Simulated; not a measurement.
# The cost of calculations on C20H18S6

C20H18S6 has 44 atoms, and is taken here with a charge of +1 and with spin multiplicity 2. A run at the PBE0-D4/def2-TZVP level (950 basis functions) finished in 16 s, on one NVIDIA H100 GPU and 2 threads of an AMD EPYC 7R13 (Zen 3). Every run below took under a minute.

Neighbour distances: C–S 1.74 to 1.76 Å, C–C 1.38 to 1.50 Å, S–H 1.36 Å, C–H 1.09 to 1.10 Å. Single points, computed with an electronic-structure code. Settings: def2-TZVP (950 functions); unrestricted; no search from other starts; density fitting. Each one ran with one NVIDIA H100 GPU and 2 threads of an AMD EPYC 7R13 (Zen 3).
- PBE-D4 (started from an earlier run): 8.5 s; energy −3160.32431 hartree
- PBE0-D4: 16 s; energy −3160.55798 hartree

No cost ratio is given, since the runs differ in settings.

The PBE0-D4 run was launched with `dft run in.yaml --threads 2 --pin off --events-out ev --progress --plain --max-ram 32768MiB --backend cuda --devices 0, --max-vram 18GiB`.

Times are wall-clock times, each measured once on a shared host, where other jobs can slow it. Other jobs may have used the GPU too. The program was a development build of December 2026, and later builds may differ in speed. The results hold for the settings shown, and need not be converged.
